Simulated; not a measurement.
# The cost of calculations on C5H9BOSi

C5H9BOSi (SMILES COC1=CC([SiH3])=CB1) has 17 atoms, and is taken here as neutral and with spin multiplicity 1. A run at the r²SCAN-D4/def2-SVP level (161 basis functions) took 4.8 s, on 2 threads of an Arm Neoverse V1. Every run below took under ten seconds.

Neighbour distances include: Si–C 1.88 Å, C–O 1.35 to 1.41 Å, C–C 1.34 to 1.48 Å, B–C 1.54 to 1.60 Å. Single points, computed with an electronic-structure code. Each run used 2 threads of an Arm Neoverse V1.
- r²SCAN-D4 (def2-SVP, 161 functions; no search from other starts): 4.8 s; energy −584.92034 hartree, HOMO–LUMO gap 1.46 eV
- HF (STO-3G, 53 functions): 0.40 s; energy −576.02463 hartree

No cost ratio is given, since the runs differ in settings.

The r²SCAN-D4/def2-SVP run was launched with `dft run input.yaml --threads 2 --pin off --max-ram 5220MiB --events-out events.jsonl --progress --plain --runs-dir runs`.

Each time is the wall time of a single run on a shared host, where other jobs can slow it. The program was a development build of December 2026, and later builds may differ in speed. Unless noted, its times include a search for a lower state from other starts. The results hold for the settings shown, and need not be converged.
